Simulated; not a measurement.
# What PBE and r²SCAN cost for La5Sn3I

The system is a crystal of composition La5Sn3I. A relaxation of cell and atoms at the r²SCAN level (18 atoms, 4×4×5 k mesh) finished in 5.2 min, on 6 threads of an Intel Xeon Platinum 8259CL (Cascade Lake).

Starting cell: 18 atoms, space group P6_3/mcm, edges of 9.673, 9.673 and 6.987 Å, angles of 90°, 90° and 120°, 31.45 Å³ per atom. Relaxation of cell and atoms, run with an electronic-structure code. Settings: plane waves to 500 eV with PAW (an earlier set); a 4×4×5 k mesh; no spin polarisation. r²SCAN took 5.2 min on 6 threads of an Intel Xeon Platinum 8259CL (Cascade Lake). Result: relaxed volume 33.04 Å³/atom, no gap.

The starting cell is the same as at the start above. Relaxation of the atoms, computed with an electronic-structure code. Further output: populations and field gradients. Settings: plane waves to 420 eV with PAW; a 4×4×4 k mesh; no spin polarisation. PBE took 69 s on 4 threads of an Arm Neoverse V2. Result: no gap.

The r²SCAN run was launched with `dft run input.yaml --threads 6 --pin off --max-ram 14336MiB --backend cpu --events-out ev --progress --plain --runs-dir out`.

Times are wall-clock times, each measured once on a host shared with other jobs, which makes it rough. The times of the program are those of a development build of December 2026. The results hold for the settings shown, and need not be converged.
